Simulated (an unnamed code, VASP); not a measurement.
# How long does G₀W₀@PBE take for SrB6?

The system is a crystal of composition SrB6. A run at the G₀W₀@PBE level (7 atoms, 4×4×4 k mesh) took 8.4 s in the unnamed code, on one NVIDIA H100 GPU and 2 threads of an AMD EPYC 7R13 (Zen 3).

Cell: 7 atoms, space group Pm-3m, edges of 4.190 Å, angles of 90°, 10.51 Å³ per atom. Single points, run with the unnamed code. Settings: a 4×4×4 k mesh; no spin polarisation.

| Method | Basis | Gap (eV) | Pressure (GPa) | Largest force (eV/Å) | Wall time | Hardware | Notes |
| --- | --- | --- | --- | --- | --- | --- | --- |
| PBE | PAW, 420 eV | 0.17 | 2.1 | 0.924 | 0.79 s | 2 threads, Arm Neoverse V1 | also forces and stress |
| r²SCAN | PAW, 500 eV | 0.26 | 1.1 | 0.825 | 3.5 s | 1 thread, Arm Neoverse V1 | also forces and stress |
| HSE06 | PAW, 420 eV | 0.69 | 0.3 | 0.726 | 43 s | 1 × NVIDIA H100 + 2 threads, AMD EPYC 7R13 (Zen 3) | also forces, stress and bands on a path |
| PBE0 | PAW, 420 eV | 1.36 | 0.2 | 0.702 | 19 s | 1 × NVIDIA H100 + 2 threads, AMD EPYC 7R13 (Zen 3) | also forces, stress and bands on a path |
| G₀W₀@HSE06 | PAW, 420 eV | 0.94 | – | – | 18 s | 1 × NVIDIA H100 + 2 threads, AMD EPYC 7R13 (Zen 3) | 167 empty bands; screening to 100 eV; contour deformation |
| G₀W₀@PBE | PAW, 420 eV | 0.80 | – | – | 8.4 s | 1 × NVIDIA H100 + 2 threads, AMD EPYC 7R13 (Zen 3) | 370 empty bands; screening to 170 eV; contour deformation |

No ratio to PBE is drawn for the higher levels, since the runs differ in hardware and settings. From PBE to HSE06 the gap goes from 0.17 to 0.69 eV. The 0.94 eV of G₀W₀@HSE06 is a quasiparticle gap; its starting point has 0.69 eV. The forces show that the atoms are well away from equilibrium.

The starting cell is the same as above. Relaxations of cell and atoms, computed with VASP 6.6.1. Settings: plane waves to 600 eV with PAW (B, Sr_sv); no spin polarisation.

| Method | k mesh | Relaxed volume (Å³/atom) | Gap (eV) |
| --- | --- | --- | --- |
| PBEsol | 10×10×10 | 10.40 | 0.02 |
| r²SCAN | 6×6×6 | 10.51 | none |

The r²SCAN (VASP) run was launched with `mpirun -np 4 vasp_std > vasp.out`.

Times are wall-clock times, each measured once on a host shared with other jobs, which makes it rough. Other jobs may have used the GPU too. The times of the unnamed code are those of a development build of December 2026. Gaps are read on the k mesh, which can miss the band edges. The results hold for the settings shown, and need not be converged.
